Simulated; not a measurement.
The cost of calculations on CH2MgOSi

CH2MgOSi has 6 atoms, and is taken here as neutral and with spin multiplicity 1. A run at the CCSD(T)/def2-TZVPP level (164 basis functions) needed 40 s, on 2 threads of an Arm Neoverse V1. Every run below took under a minute.

Neighbour distances include: Mg–Si 2.74 Å, Si–C 1.66 Å, Mg–O 1.76 Å, Mg–C 2.13 Å. Single points, run with an electronic-structure code. Settings: def2-TZVPP (164 functions). Each one ran with 2 threads of an Arm Neoverse V1.

Method     Energy (hartree)  Correlation energy (hartree)  HOMO–LUMO gap (eV)  Wall time  Notes
PBE-D4     −603.74733        –                             –                   1.9 s
r²SCAN-D4  −604.03220        –                             –                   4.0 s
B3LYP-D4   −604.19501        –                             –                   2.7 s
PBE0-D4    −603.78830        –                             4.94                2.3 s
ωB97M-V    −604.08176        –                             –                   8.5 s
CCSD(T)    −603.23029        −0.76050                      –                   40 s       8 frozen orbitals

At the same numerical settings on the same kind of machine, r²SCAN-D4 took about 2.2 times as long as PBE-D4, ωB97M-V about 4.6 times and CCSD(T) about 22 times.

The CCSD(T) run was launched with:
    dft run in.yaml --threads 2 --pin off --events-out ev --progress --plain --max-ram 4352MiB

Each time is the wall time of a single run on a shared host, where other jobs can slow it. The times of the program are those of a development build of December 2026. Unless noted, its times include a search for a lower state from other starts. The results hold for the settings shown, and need not be converged.
